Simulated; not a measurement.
# What r²SCAN and PBE0 cost for Ga2H2Cl2F2

Ga2H2Cl2F2 (SMILES [Cl][GaH-]1[F+][GaH-]([Cl])[F+]1) has 8 atoms, and is taken here as neutral and with spin multiplicity 1. A geometry optimisation at the PBE0-D4/def2-TZVP level (244 basis functions) needed 4.0 min, on 4 threads of an Intel Xeon at 2.5 GHz. Every run below took under five minutes.

Neighbour distances: Ga–Cl 2.06 Å, Ga–F 2.03 Å, Ga–H 1.51 Å. Single points, run with an electronic-structure code. Hardware for each run: 2 threads of an Arm Neoverse V2.
- r²SCAN-D4 (def2-SVP, 138 functions; no search from other starts): 3.9 s; energy −4970.14282 hartree, HOMO–LUMO gap 7.08 eV
- HF (STO-3G, 66 functions): 0.66 s; energy −4908.41794 hartree

No cost ratio is given, since the runs differ in settings.

The starting geometry is the same as above. Geometry optimisation, run with an electronic-structure code. Settings: def2-TZVP (244 functions). PBE0-D4 took 4.0 min on 4 threads of an Intel Xeon at 2.5 GHz. Result: energy −4970.36776 hartree, dipole 2.87 D.

The PBE0-D4/def2-TZVP run was launched with `dft run in.yaml --threads 4 --pin off --events-out ev --progress --plain --max-ram 10444MiB`.

Each time is the wall time of a single run on a shared host, where other jobs can slow it. The program was a development build of December 2026, and later builds may differ in speed. Unless noted, its times include a search for a lower state from other starts. Results belong to these settings; their convergence is not shown here.
